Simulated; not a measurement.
What PBE and CCSD(T) cost for BH4SeS

BH4SeS (SMILES B[Se][SH2+]) has 7 atoms, and is taken here with a charge of +1 and with spin multiplicity 1. A run at the CCSD(T)/def2-TZVPP level (177 basis functions) took 48 s, on 2 threads of an Arm Neoverse V1.

Neighbour distances: Se–S 2.25 Å, B–Se 1.92 Å, S–H 1.35 Å, B–H 1.19 Å. Single points, computed with an electronic-structure code. Settings: def2-TZVPP (177 functions). Each run used 2 threads of an Arm Neoverse V1.

Method     Energy (hartree)  Correlation energy (hartree)  HOMO–LUMO gap (eV)  Wall time  Notes
PBE-D4     −2826.15364       –                             –                   2.4 s
r²SCAN-D4  −2826.66947       –                             –                   4.4 s
B3LYP-D4   −2826.79658       –                             –                   3.0 s
PBE0-D4    −2826.26875       –                             5.70                2.8 s
ωB97M-V    −2826.54377       –                             –                   9.5 s
CCSD(T)    −2824.74644       −0.60893                      –                   48 s       15 frozen orbitals

With matching settings and hardware, r²SCAN-D4 took about 1.8 times as long as PBE-D4, ωB97M-V about 3.9 times and CCSD(T) about 20 times.

Neighbour distances at the start: Se–S 2.34 Å, B–Se 1.85 Å, S–H 1.35 Å, B–H 1.16 Å. Geometry optimisations, run with an electronic-structure code.

Method     Basis                      Energy (hartree)  Wall time  Hardware
PBE-D4     def2-SVP (84 functions)    −2825.68580       13 s       1 thread, Intel Xeon 6975P-C (Granite Rapids)
r²SCAN-D4  def2-SVP (84 functions)    −2826.20850       23 s       2 threads, Intel Xeon Platinum 8175M (Skylake)
PBE0-D4    def2-TZVP (140 functions)  −2826.26736       38 s       2 threads, Arm Neoverse V1

No ratio to PBE-D4/def2-SVP is drawn for r²SCAN-D4/def2-SVP or PBE0-D4/def2-TZVP, since the runs differ in hardware or settings.

The CCSD(T)/def2-TZVPP run was launched with:
    dft run in.yaml --threads 2 --pin off --events-out ev --progress --plain --max-ram 4352MiB

Each time is the wall time of a single run on a shared host, where other jobs can slow it. The program was a development build of December 2026, and later builds may differ in speed. Unless noted, its times include a search for a lower state from other starts. The results hold for the settings shown, and need not be converged.
